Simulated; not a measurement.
C4H3ClF2O at 2 levels of theory: results, times and hardware

C4H3ClF2O (SMILES O=CCC(Cl)=C(F)F) has 11 atoms, and is taken here as neutral and with spin multiplicity 1. A run at the r²SCAN-D4/def2-SVP level (131 basis functions) needed 1.8 s, on 4 threads of an Arm Neoverse V1. Every run below took under ten seconds.

Neighbour distances include: C–Cl 1.73 Å, C–F 1.32 to 1.33 Å, C–O 1.19 Å, C–C 1.33 to 1.52 Å. Single points, computed with an electronic-structure code. Each run used 4 threads of an Arm Neoverse V1.

Method     Basis                     Energy (hartree)  Wall time  Notes
r²SCAN-D4  def2-SVP (131 functions)  −888.58396        1.8 s      no search from other starts
HF         STO-3G (47 functions)     −875.79689        0.20 s

No cost ratio is given, since the runs differ in settings.

The r²SCAN-D4/def2-SVP run was launched with:
    dft run input.yaml --threads 4 --pin off --max-ram 7830MiB --events-out events.jsonl --progress --plain --runs-dir runs

Each time is the wall time of a single run on a shared host, where other jobs can slow it. The program was a development build of December 2026, and later builds may differ in speed. Unless noted, its times include a search for a lower state from other starts. The results hold for the settings shown, and need not be converged.
